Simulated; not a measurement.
CH6FInO4Si at 11 levels of theory: results, times and hardware

CH6FInO4Si has 14 atoms, and is taken here as neutral and with spin multiplicity 1. A run at the CCSD(T)/def2-TZVPP level (362 basis functions) finished in 48 s, on one NVIDIA H100 GPU and 2 threads of an AMD EPYC 7R13 (Zen 3).

Neighbour distances include: In–Si 2.82 Å, In–F 1.98 Å, In–O 2.03 to 2.38 Å, In–C 2.11 Å. Single points, run with an electronic-structure code. Settings: core potential. Hardware for each run: one NVIDIA H100 GPU and 2 threads of an AMD EPYC 7R13 (Zen 3).

Method     Basis                       Energy (hartree)  Correlation energy (hartree)  HOMO–LUMO gap (eV)  Dipole (D)  Wall time  Notes
LDA        def2-TZVPP (362 functions)  −917.96484        –                             4.93                –           7.0 s
revPBE-D4  def2-TZVPP (362 functions)  −922.44494        –                             5.02                –           10 s
B97M-V     def2-TZVPP (362 functions)  −922.39023        –                             5.54                –           16 s
r²SCAN-D4  def2-TZVPP (362 functions)  −922.43380        –                             5.67                2.74        11 s       also forces
HSE06-D4   def2-TZVPP (362 functions)  −921.98074        –                             6.76                –           15 s
LC-ωPBE    def2-TZVPP (362 functions)  −922.27665        –                             12.55               –           10 s
PBE0-D4    def2-TZVPP (362 functions)  −922.00881        –                             7.53                –           10 s
PBE-QIDH   def2-TZVPP (362 functions)  −921.66580        –                             –                   –           20 s       15 frozen orbitals
MP2        def2-QZVPP (674 functions)  −921.03830        −2.10146                      –                   –           12 s       15 frozen orbitals
RPA@PBE    def2-TZVPP (362 functions)  −921.47764        −2.68918                      –                   –           18 s       15 frozen orbitals
CCSD(T)    def2-TZVPP (362 functions)  −920.76317        −1.85941                      –                   –           48 s       15 frozen orbitals

No ratio to LDA/def2-TZVPP is drawn for the higher levels, because of different settings or a GPU on a shared host.

The CCSD(T)/def2-TZVPP run was launched with:
    dft run in.yaml --threads 2 --pin off --events-out ev --progress --plain --max-ram 32768MiB --backend cuda --devices 0, --max-vram 18GiB

Each time is the wall time of a single run on a shared host, where other jobs can slow it. Other jobs may have used the GPU too. The times of the program are those of a development build of December 2026. Unless noted, its times include a search for a lower state from other starts. The results hold for the settings shown, and need not be converged.
